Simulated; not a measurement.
# AgAl: results and run times by method

The system is a periodic cell of composition AgAl. A run at the r²SCAN level (4 atoms, 8×12×8 k mesh) needed 37 s, on 1 thread of an Intel Xeon Platinum 8259CL (Cascade Lake).

Starting cell: 4 atoms, edges of 4.965, 3.417 and 4.120 Å, angles of 90°, 17.47 Å³ per atom. Relaxation of cell and atoms, computed with an electronic-structure code. Settings: plane waves to 420 eV with PAW; a 4×6×5 k mesh; no spin polarisation. PBE took 31 s on 1 thread of an Intel Xeon Platinum 8259CL (Cascade Lake). Result: relaxed volume 19.86 Å³/atom, no gap.

Another cell: 4 atoms, space group Pmma, edges of 4.820, 2.876 and 4.862 Å, angles of 90°, 16.85 Å³ per atom. Single point with forces and stress, computed with an electronic-structure code. Settings: plane waves to 500 eV with PAW; an 8×12×8 k mesh; no spin polarisation. r²SCAN took 37 s on 1 thread of an Intel Xeon Platinum 8259CL (Cascade Lake). Result: no gap, pressure −3.0 GPa, largest force 0.027 eV/Å.

The r²SCAN run was launched with `dft run input.yaml --threads 1 --pin off --max-ram 2560MiB --backend cpu --events-out ev --progress --plain --runs-dir out`.

Each time is the wall time of a single run on a host shared with other jobs, which makes it rough. The times of the program are those of a development build of December 2026. Results belong to these settings; their convergence is not shown here.
